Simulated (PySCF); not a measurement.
How long does PBE0 take for C5H13BN2Si2?

C5H13BN2Si2 (SMILES [SiH3]N([SiH3])[BH2-][n+]1ccccc1) has 23 atoms, and is taken here as neutral and with spin multiplicity 1. An NMR calculation at the PBE0/pcSseg-1 level (249 basis functions) took 1.9 min in PySCF, on 1 thread of an Arm Neoverse N1. Every run below took under five minutes.

Neighbour distances include: Si–N 1.73 to 1.74 Å, C–N 1.33 to 1.34 Å, B–N 1.52 to 1.64 Å, C–C 1.38 to 1.40 Å. NMR calculations, run with PySCF 2.14.0 (with in-house routines). Settings: pcSseg-1 (249 functions); density fitting. Each one ran with 1 thread of an Arm Neoverse N1.

Method  Mean C shielding (ppm)  Mean H shielding (ppm)  HOMO–LUMO gap (eV)  Wall time  Notes
KT2     53.0                    25.33                   2.61                2.4 min
PBE0    41.6                    25.35                   5.29                1.9 min    continuum solvent, methanol

No ratio is drawn from the two times, since the runs differ in settings.

Each time is the wall time of a single run on a shared host, where other jobs can slow it. The results hold for the settings shown, and need not be converged.
